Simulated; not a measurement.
# What PBE0 and CCSD(T) cost for AlGeSbHF

AlGeSbHF has 5 atoms, and is taken here as neutral and with spin multiplicity 1. A run at the CCSD(T)/def2-SVP level (95 basis functions) took 11 s, on 1 thread of an Arm Neoverse V2.

Neighbour distances include: Ge–Sb 2.60 Å, Al–Sb 2.47 Å, Al–Ge 2.68 Å, Al–F 1.66 Å. Single points, computed with an electronic-structure code. Settings: core potential. Each one ran with 1 thread of an Arm Neoverse V2.

| Method | Basis | Energy (hartree) | Correlation energy (hartree) | HOMO–LUMO gap (eV) | Dipole (D) | Wall time | Notes |
| --- | --- | --- | --- | --- | --- | --- | --- |
| PBE0 | def2-TZVPD (202 functions) | −2659.82653 | – | 3.67 | 1.18 | 14 s | also forces |
| MP2 | def2-TZVPP (185 functions) | −2657.61730 | −0.90645 | – | – | 8.4 s | 19 frozen orbitals |
| CCSD(T) | def2-SVP (95 functions) | −2656.83304 | −0.61043 | – | – | 11 s | 19 frozen orbitals |

No ratio to PBE0/def2-TZVPD is drawn for MP2/def2-TZVPP or CCSD(T)/def2-SVP, since the runs differ in settings.

The CCSD(T)/def2-SVP run was launched with `dft run input.yaml --threads 1 --pin off --max-ram 2610MiB --events-out events.jsonl --progress --plain --runs-dir runs`.

Times are wall-clock times, each measured once on a host shared with other jobs, which makes it rough. The times of the program are those of a development build of December 2026. Unless noted, its times include a search for a lower state from other starts. The results hold for the settings shown, and need not be converged.
